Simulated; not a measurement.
# Timings for CH5NTe: r²SCAN, CCSD(T) and more

CH5NTe (SMILES C[Te]N) has 8 atoms, and is taken here as neutral and with spin multiplicity 1. A run at the CCSD(T)/def2-TZVP level (142 basis functions) took 62 s, on 1 thread of an Arm Neoverse V1. Every run below took under five minutes.

Neighbour distances: N–Te 2.10 Å, C–Te 2.22 Å, N–H 1.03 Å, C–H 1.10 to 1.11 Å. Single points, run with an electronic-structure code. Settings: core potential. Hardware for each run: 1 thread of an Arm Neoverse V1.
- PBE0 (def2-TZVPD, 178 functions; also forces): 8.1 s; energy −363.81002 hartree, HOMO–LUMO gap 4.88 eV, dipole 2.10 D
- CCSD(T) (def2-TZVP, 142 functions; 6 frozen orbitals): 62 s; energy −363.12460 hartree, correlation energy −0.88198 hartree

No cost ratio is given, since the runs differ in settings.

Another geometry was used too. Neighbour distances: N–Te 2.05 Å, C–Te 2.17 Å, N–H 1.01 Å, C–H 1.08 Å. Single point, run with an electronic-structure code. Settings: def2-SVP (79 functions); no search from other starts; core potential. r²SCAN-D4 took 2.4 s on 1 thread of an Arm Neoverse V1. Result: energy −363.83122 hartree.

The CCSD(T)/def2-TZVP run was launched with `dft run input.yaml --threads 1 --pin off --max-ram 2610MiB --events-out events.jsonl --progress --plain --runs-dir runs`.

Times are wall-clock times, each measured once on a shared host, where other jobs can slow it. The times of the program are those of a development build of December 2026. Unless noted, its times include a search for a lower state from other starts. The results hold for the settings shown, and need not be converged.
